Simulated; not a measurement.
# C3H5O at 6 levels of theory: results, times and hardware

C3H5O has 9 atoms, and is taken here with a charge of +1 and with spin multiplicity 1. A run at the CCSD(T)/def2-TZVPP level (194 basis functions) finished in 72 s, on 2 threads of an Arm Neoverse V1. Every run below took under five minutes.

Neighbour distances: C–O 1.23 Å, C–C 1.27 to 1.51 Å, O–H 0.98 Å, C–H 1.09 to 1.10 Å. Single points, run with an electronic-structure code. Settings: def2-TZVPP (194 functions). Each run used 2 threads of an Arm Neoverse V1.

| Method | Energy (hartree) | Correlation energy (hartree) | HOMO–LUMO gap (eV) | Wall time | Notes |
| --- | --- | --- | --- | --- | --- |
| PBE-D4 | −192.03699 | – | – | 2.0 s |  |
| r²SCAN-D4 | −192.15801 | – | – | 4.2 s |  |
| B3LYP-D4 | −192.27846 | – | – | 2.9 s |  |
| PBE0-D4 | −192.04451 | – | 6.07 | 2.8 s |  |
| ωB97M-V | −192.18573 | – | – | 8.5 s |  |
| CCSD(T) | −191.87353 | −0.75325 | – | 72 s | 4 frozen orbitals |

At the same numerical settings on the same kind of machine, r²SCAN-D4 took about 2.2 times as long as PBE-D4, ωB97M-V about 4.3 times and CCSD(T) about 37 times.

The CCSD(T) run was launched with `dft run in.yaml --threads 2 --pin off --events-out ev --progress --plain --max-ram 4352MiB`.

Times are wall-clock times, each measured once on a host shared with other jobs, which makes it rough. The times of the program are those of a development build of December 2026. Unless noted, its times include a search for a lower state from other starts. Results belong to these settings; their convergence is not shown here.
